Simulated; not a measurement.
# The cost of calculations on TiGa64O96

The system is a supercell of composition TiGa64O96 with a charge of +3 per cell. A run at the r²SCAN level (161 atoms, 1×1×1 k mesh) finished in 8.2 s, on one NVIDIA H100 GPU and 4 threads of an AMD EPYC 7R13 (Zen 3). Every run below took under ten seconds.

Cell: 161 atoms, edges of 12.456, 12.333 and 11.754 Å, angles of 90°, 103.7° and 90°, 10.90 Å³ per atom. Single points with forces, run with an electronic-structure code. Settings: a 1×1×1 k mesh; spin-polarised; total moment held. Each one ran with one NVIDIA H100 GPU and 4 threads of an AMD EPYC 7R13 (Zen 3).

| Method | Basis | Gap (eV) | Largest force (eV/Å) | Net moment (μB) | Wall time | Notes |
| --- | --- | --- | --- | --- | --- | --- |
| PBE | PAW (an earlier set), 420 eV | 0.02 | 0.034 | 1.00 | 3.2 s | started from an earlier run |
| r²SCAN | PAW (an earlier set), 500 eV | 0.03 | 0.255 | 1.00 | 8.2 s |  |

No cost ratio is given, since the runs differ in settings.

Each time is the wall time of a single run on a shared host, where other jobs can slow it. Other jobs may have used the GPU too. The times of the program are those of a development build of December 2026. With spin, its times can include a search for a lower state. Gaps lie between the cell's highest filled and lowest empty level on the k mesh. Some runs may not have reached the lowest state. Results belong to these settings; their convergence is not shown here.
